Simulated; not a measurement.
# What LDA and CCSD(T) cost for GeSiH4OClF

GeSiH4OClF (SMILES [F][GeH]([Cl])[O][SiH3]) has 9 atoms, and is taken here as neutral and with spin multiplicity 1. A run at the CCSD(T)/def2-TZVPP level (250 basis functions) finished in 3.9 min, on 4 threads of an Arm Neoverse V1. Every run below took under five minutes.

Neighbour distances include: Ge–Cl 2.13 Å, Ge–F 1.72 Å, Ge–O 1.74 Å, Si–O 1.65 Å. Single points, computed with an electronic-structure code. Each one ran with 4 threads of an Arm Neoverse V1.

| Method | Basis | Energy (hartree) | Correlation energy (hartree) | HOMO–LUMO gap (eV) | Dipole (D) | Wall time | Notes |
| --- | --- | --- | --- | --- | --- | --- | --- |
| LDA | def2-TZVPP (250 functions) | −2997.41460 | – | 5.85 | – | 1.4 s |  |
| revPBE-D4 | def2-TZVPP (250 functions) | −3004.06415 | – | 6.12 | – | 2.2 s |  |
| B97M-V | def2-TZVPP (250 functions) | −3003.78189 | – | 6.76 | – | 9.5 s |  |
| r²SCAN-D4 | def2-TZVPP (250 functions) | −3004.28020 | – | 6.78 | 1.44 | 5.5 s | also forces |
| HSE06-D4 | def2-TZVPP (250 functions) | −3003.68948 | – | 7.75 | – | 4.4 s |  |
| PBE0-D4 | def2-TZVPP (250 functions) | −3003.71101 | – | 8.53 | – | 3.9 s |  |
| r²SCANh-D4 | def2-TZVPP (250 functions) | −3004.25944 | – | 7.67 | – | 7.0 s |  |
| PBE-QIDH | def2-TZVPP (250 functions) | −3003.19618 | – | – | – | 6.5 s | 21 frozen orbitals |
| MP2 | def2-QZVPP (463 functions) | −3002.15364 | −1.37982 | – | – | 23 s | 21 frozen orbitals |
| RPA@PBE | def2-TZVPP (250 functions) | −3002.27497 | −1.66351 | – | – | 5.5 s | 21 frozen orbitals |
| CCSD(T) | def2-TZVPP (250 functions) | −3001.81762 | −1.11721 | – | – | 3.9 min | 21 frozen orbitals |

On like hardware and at like settings, PBE-QIDH/def2-TZVPP took about 4.7 times as long as LDA/def2-TZVPP, RPA@PBE/def2-TZVPP about 3.9 times and CCSD(T)/def2-TZVPP about 170 times. No ratio to LDA/def2-TZVPP is drawn for r²SCAN-D4/def2-TZVPP or MP2/def2-QZVPP, since the runs differ in settings.

The CCSD(T)/def2-TZVPP run was launched with `dft run in.yaml --threads 4 --pin off --events-out ev --progress --plain --max-ram 10444MiB`.

Times are wall-clock times, each measured once on a host shared with other jobs, which makes it rough. The times of the program are those of a development build of December 2026. Unless noted, its times include a search for a lower state from other starts. Results belong to these settings; their convergence is not shown here.
